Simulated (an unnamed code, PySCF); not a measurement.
# How long does CCSD(T) take for C2H4F?

C2H4F has 7 atoms, and is taken here as neutral and with spin multiplicity 2. A run at the CCSD(T)/def2-TZVPP level (149 basis functions) took 48 s in the unnamed code, on 2 threads of an Arm Neoverse V2. Every run below took under a minute.

Neighbour distances: C–F 1.34 Å, C–C 1.47 Å, C–H 1.08 to 1.10 Å. Single points, computed with the unnamed code. Settings: unrestricted. Each run used 2 threads of an Arm Neoverse V2.

| Method | Basis | Energy (hartree) | Correlation energy (hartree) | Wall time | Notes |
| --- | --- | --- | --- | --- | --- |
| BLYP-D4 | def2-TZVPP (149 functions) | −178.42804 | – | 1.8 s |  |
| PBE-D4 | def2-TZVPP (149 functions) | −178.26790 | – | 1.8 s |  |
| B97M-V | def2-TZVPP (149 functions) | −178.43287 | – | 8.0 s |  |
| r²SCAN-D4 | def2-TZVPP (149 functions) | −178.38300 | – | 3.8 s |  |
| B3LYP-D4 | def2-TZVPP (149 functions) | −178.48169 | – | 1.9 s |  |
| PBE0-D4 | def2-TZVPP (149 functions) | −178.28021 | – | 2.0 s |  |
| ωB97M-V | def2-TZVPP (149 functions) | −178.39645 | – | 6.0 s |  |
| B2PLYP | def2-TZVPP (149 functions) | −178.34050 | – | 2.7 s | 3 frozen orbitals |
| MP2 | def2-QZVPP (291 functions) | −178.14843 | −0.61256 | 7.5 s | 3 frozen orbitals |
| RPA@PBE | def2-TZVPP (149 functions) | −178.42283 | −0.93025 | 2.8 s | 3 frozen orbitals |
| CCSD(T) | def2-TZVPP (149 functions) | −178.14182 | −0.61422 | 48 s | 3 frozen orbitals |

No ratio to PBE-D4/def2-TZVPP is drawn for the higher levels, because of different settings or searches for a lower state.

Another geometry was used too. Neighbour distances: C–F 1.34 Å, C–C 1.47 Å, C–H 1.10 to 1.11 Å. Single points, computed with PySCF 2.14.0 (with in-house routines). Settings: def2-TZVP (117 functions); unrestricted; density fitting. Hardware for each run: 1 thread of an Arm Neoverse N1.

| Method | Energy (hartree) | Dipole (D) |
| --- | --- | --- |
| PBE-D3(BJ) | −178.26691 | 1.43 |
| r²SCAN-D3(BJ) | −178.38120 | 1.52 |
| HSE06 | −178.29280 | 1.56 |

The CCSD(T)/def2-TZVPP run was launched with `dft run in.yaml --threads 2 --pin off --events-out ev --progress --plain --max-ram 4352MiB`.

Times are wall-clock times, each measured once on a shared host, where other jobs can slow it. The unnamed code was a development build of December 2026, and later builds may differ in speed. Unless noted, its times include a search for a lower state from other starts. The results hold for the settings shown, and need not be converged.
